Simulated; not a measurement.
# The cost of calculations on BSi2NH6F2

BSi2NH6F2 (SMILES FBN([SiH3])[SiH2]F) has 12 atoms, and is taken here as neutral and with spin multiplicity 3, which need not be its ground state. A run at the PBE0/def2-SVPD level (182 basis functions) needed 23 s, on 2 threads of an Intel Xeon 6975P-C (Granite Rapids). Every run below took under a minute.

Neighbour distances include: Si–F 1.62 Å, Si–N 1.74 to 1.78 Å, B–F 1.33 Å, B–N 1.42 Å. Single point, run with an electronic-structure code. Settings: def2-SVPD (182 functions); unrestricted. PBE0 took 23 s on 2 threads of an Intel Xeon 6975P-C (Granite Rapids). Result: energy −860.91348 hartree.

Another geometry was used too. Neighbour distances include: Si–F 1.61 Å, Si–N 1.75 to 1.76 Å, B–F 1.33 Å, B–N 1.40 Å. Single point, run with an electronic-structure code. Settings: def2-SVP (122 functions); unrestricted; no search from other starts. r²SCAN-D4 took 4.8 s on 2 threads of an Intel Xeon 6975P-C (Granite Rapids). Result: energy −861.24262 hartree.

The PBE0/def2-SVPD run was launched with `dft run input.yaml --threads 2 --pin off --max-ram 5220MiB --events-out events.jsonl --progress --plain --runs-dir runs`.

Each time is the wall time of a single run on a host shared with other jobs, which makes it rough. The times of the program are those of a development build of December 2026. Unless noted, its times include a search for a lower state from other starts. Results belong to these settings; their convergence is not shown here.
